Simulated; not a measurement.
# Timings for C4H5Li: HF and r²SCAN

C4H5Li has 10 atoms, and is taken here as neutral and with spin multiplicity 1. A run at the r²SCAN-D4/def2-SVP level (90 basis functions) needed 1.8 s, on 2 threads of an Arm Neoverse V1. Every run below took under ten seconds.

Neighbour distances: C–C 1.33 to 1.44 Å, Li–C 1.90 Å, C–H 1.08 to 1.10 Å. Single points, computed with an electronic-structure code. Hardware for each run: 2 threads of an Arm Neoverse V1.
- r²SCAN-D4 (def2-SVP, 90 functions; no search from other starts): 1.8 s; energy −162.65261 hartree
- HF (STO-3G, 30 functions): 0.12 s; energy −159.73707 hartree

No cost ratio is given, since the runs differ in settings.

The r²SCAN-D4/def2-SVP run was launched with `dft run input.yaml --threads 2 --pin off --max-ram 4350MiB --events-out events.jsonl --progress --plain --runs-dir runs`.

Each time is the wall time of a single run on a host shared with other jobs, which makes it rough. The program was a development build of December 2026, and later builds may differ in speed. Unless noted, its times include a search for a lower state from other starts. The results hold for the settings shown, and need not be converged.
